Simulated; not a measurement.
# The cost of calculations on C8H6O

C8H6O (SMILES C#Cc1occc1C=C) has 15 atoms, and is taken here as neutral and with spin multiplicity 1. A run at the CCSD(T)/def2-SVP level (156 basis functions) needed 59 s, on 2 threads of an Intel Xeon Platinum 8488C (Sapphire Rapids). Every run below took under a minute.

Neighbour distances: C–O 1.34 to 1.36 Å, C–C 1.21 to 1.45 Å, C–H 1.07 to 1.10 Å. Single points, computed with an electronic-structure code. Each run used 2 threads of an Intel Xeon Platinum 8488C (Sapphire Rapids).

| Method | Basis | Energy (hartree) | Correlation energy (hartree) | Wall time | Notes |
| --- | --- | --- | --- | --- | --- |
| MP2 | def2-TZVPP (363 functions) | −382.80173 | −1.47441 | 20 s | 9 frozen orbitals |
| CCSD(T) | def2-SVP (156 functions) | −382.21004 | −1.31091 | 59 s | 9 frozen orbitals |

No ratio is drawn from the two times, since the runs differ in settings.

Another geometry was used too. Neighbour distances: C–O 1.34 to 1.35 Å, C–C 1.20 to 1.44 Å, C–H 1.05 to 1.08 Å. Single point, run with an electronic-structure code. Settings: def2-SVP (156 functions); no search from other starts. r²SCAN-D4 took 2.5 s on 2 threads of an Intel Xeon Platinum 8488C (Sapphire Rapids). Result: energy −383.07028 hartree, HOMO–LUMO gap 3.60 eV.

The CCSD(T)/def2-SVP run was launched with `dft run input.yaml --threads 2 --pin off --max-ram 5220MiB --events-out events.jsonl --progress --plain --runs-dir runs`.

Each time is the wall time of a single run on a host shared with other jobs, which makes it rough. The times of the program are those of a development build of December 2026. Unless noted, its times include a search for a lower state from other starts. The results hold for the settings shown, and need not be converged.
